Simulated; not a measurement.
# How long does PBE0 take for C9H8O6W?

C9H8O6W has 24 atoms, and is taken here with a charge of +1 and with spin multiplicity 2. A run at the PBE0-D4/def2-SVP level (282 basis functions) finished in 19 s, on 4 threads of an Intel Xeon 6975P-C (Granite Rapids). Every run below took under a minute.

Neighbour distances include: W–O 2.28 Å, W–C 1.98 to 2.06 Å, C–O 1.15 to 1.45 Å, C–C 1.52 to 1.53 Å. Single points, computed with an electronic-structure code. Settings: def2-SVP (282 functions); unrestricted; no search from other starts; core potential. Hardware for each run: 4 threads of an Intel Xeon 6975P-C (Granite Rapids).

| Method | Energy (hartree) | Wall time | Notes |
| --- | --- | --- | --- |
| PBE-D4 | −864.66189 | 6.5 s | started from an earlier run |
| r²SCAN-D4 | −865.08837 | 13 s | started from an earlier run |
| PBE0-D4 | −864.58320 | 19 s |  |

No ratio to PBE-D4 is drawn for r²SCAN-D4 or PBE0-D4, because of different settings or a start from an earlier run.

The PBE0-D4 run was launched with `dft run in.yaml --threads 4 --pin off --events-out ev --progress --plain --max-ram 6963MiB`.

Each time is the wall time of a single run on a host shared with other jobs, which makes it rough. The program was a development build of December 2026, and later builds may differ in speed. Results belong to these settings; their convergence is not shown here.
